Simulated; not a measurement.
The cost of calculations on Mg3Zn13Te16

The system is a periodic cell of composition Mg3Zn13Te16. A run at the r²SCAN level (64 atoms, 1×1×1 shifted k mesh) needed 12 s, on one NVIDIA H100 GPU and 4 threads of an AMD EPYC 7R13 (Zen 3).

Cell: 64 atoms, space group P1, edges of 12.272 Å, angles of 90°, 28.88 Å³ per atom. Single point with forces, populations and analysis of states, run with an electronic-structure code. Settings: plane waves to 500 eV with PAW; a 1×1×1 shifted k mesh; no spin polarisation; symmetry off. r²SCAN took 12 s on one NVIDIA H100 GPU and 4 threads of an AMD EPYC 7R13 (Zen 3). Result: gap 2.60 eV, largest force 0.113 eV/Å.

Starting cell: 64 atoms, space group P1, edges of 12.274 Å, angles of 90°, 28.89 Å³ per atom. Relaxation of the atoms and part of the cell, run with an electronic-structure code. Further output: populations. Settings: plane waves to 420 eV with PAW; a 1×1×1 shifted k mesh; no spin polarisation; symmetry off. PBEsol took 15 s on one NVIDIA H100 GPU and 4 threads of an AMD EPYC 7R13 (Zen 3). Result: relaxed volume 28.88 Å³/atom, gap 2.07 eV.

The r²SCAN run was launched with:
    dft run in.yaml --threads 4 --pin off --max-ram 42750MiB --runs-dir r --events-out ev --progress --plain --backend cuda --devices 0, --max-vram 37GiB

Times are wall-clock times, each measured once on a shared host, where other jobs can slow it. Other jobs may have used the GPU too. The times of the program are those of a development build of December 2026. Gaps are read on the k mesh, which can miss the band edges. Results belong to these settings; their convergence is not shown here.
